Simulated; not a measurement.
# SnGe7: results and run times by method

The system is a periodic cell of composition SnGe7. A run at the r²SCAN level (64 atoms, 1×1×1 shifted k mesh) took 13 s, on one NVIDIA H100 GPU and 4 threads of an AMD EPYC 7R13 (Zen 3).

Cell: 64 atoms, space group P1, edges of 11.568 Å, angles of 90°, 24.19 Å³ per atom. Single point with forces, populations and analysis of states, run with an electronic-structure code. Settings: plane waves to 500 eV with PAW; a 1×1×1 shifted k mesh; no spin polarisation; symmetry off. r²SCAN took 13 s on one NVIDIA H100 GPU and 4 threads of an AMD EPYC 7R13 (Zen 3). Result: gap 0.65 eV, largest force 0.060 eV/Å.

Starting cell: 64 atoms, space group P1, edges of 11.559 Å, angles of 90°, 24.13 Å³ per atom. Relaxation of the atoms and part of the cell, run with an electronic-structure code. Further output: populations and fields on a grid. Settings: plane waves to 420 eV with PAW; a 1×1×1 shifted k mesh; no spin polarisation; symmetry off. PBEsol took 16 s on one NVIDIA H100 GPU and 4 threads of an AMD EPYC 7R13 (Zen 3). Result: relaxed volume 24.19 Å³/atom, gap 0.30 eV.

The r²SCAN run was launched with `dft run in.yaml --threads 4 --pin off --max-ram 42750MiB --runs-dir r --events-out ev --progress --plain --backend cuda --devices 0, --max-vram 37GiB`.

Each time is the wall time of a single run on a shared host, where other jobs can slow it. Other jobs may have used the GPU too. The program was a development build of December 2026, and later builds may differ in speed. Gaps are read on the k mesh, which can miss the band edges. Results belong to these settings; their convergence is not shown here.
